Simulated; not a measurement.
How long does CCSD(T) take for Hf4B4?

Hf4B4 has 8 atoms, and is taken here as neutral and with spin multiplicity 1. A run at the CCSD(T)/def2-SVP level (184 basis functions) finished in 4.3 min, on 4 threads of an Arm Neoverse V2, building on an earlier run. Every run below took under five minutes.

Neighbour distances: Hf–Hf 2.80 to 3.05 Å, Hf–B 2.24 to 3.02 Å, B–B 1.60 to 1.75 Å. Single points, run with an electronic-structure code. Settings: no search from other starts; core potential; started from an earlier run. Each one ran with 4 threads of an Arm Neoverse V2.

Method     Basis                      Energy (hartree)  Correlation energy (hartree)  HOMO–LUMO gap (eV)  Dipole (D)  Wall time  Notes
PBE-D4     def2-TZVP (284 functions)  −291.25792        –                             0.33                4.91        9.0 s      also forces
r²SCAN-D4  def2-TZVP (284 functions)  −291.29485        –                             0.53                –           14 s
PBE0-D4    def2-TZVP (284 functions)  −291.09050        –                             1.64                –           13 s
ωB97M-V    def2-TZVP (284 functions)  −290.84158        –                             4.81                –           3.0 min
ωB97X-V    def2-TZVP (284 functions)  −291.03977        –                             4.93                –           1.9 min
B2PLYP     def2-TZVP (284 functions)  −290.73613        –                             –                   –           17 s       4 frozen orbitals
MP2        def2-TZVP (284 functions)  −290.03626        −1.81550                      –                   –           19 s       4 frozen orbitals
CCSD(T)    def2-SVP (184 functions)   −289.53562        −1.48010                      –                   –           4.3 min    4 frozen orbitals

No ratio to PBE-D4/def2-TZVP is drawn for the higher levels, since the runs differ in settings. The T1 diagnostic reaches 0.051, so coupled cluster is less dependable here than usual.

The CCSD(T)/def2-SVP run was launched with:
    dft run in.yaml --threads 4 --pin off --events-out ev --progress --plain --max-ram 4787MiB

Each time is the wall time of a single run on a shared host, where other jobs can slow it. The times of the program are those of a development build of December 2026. The results hold for the settings shown, and need not be converged.
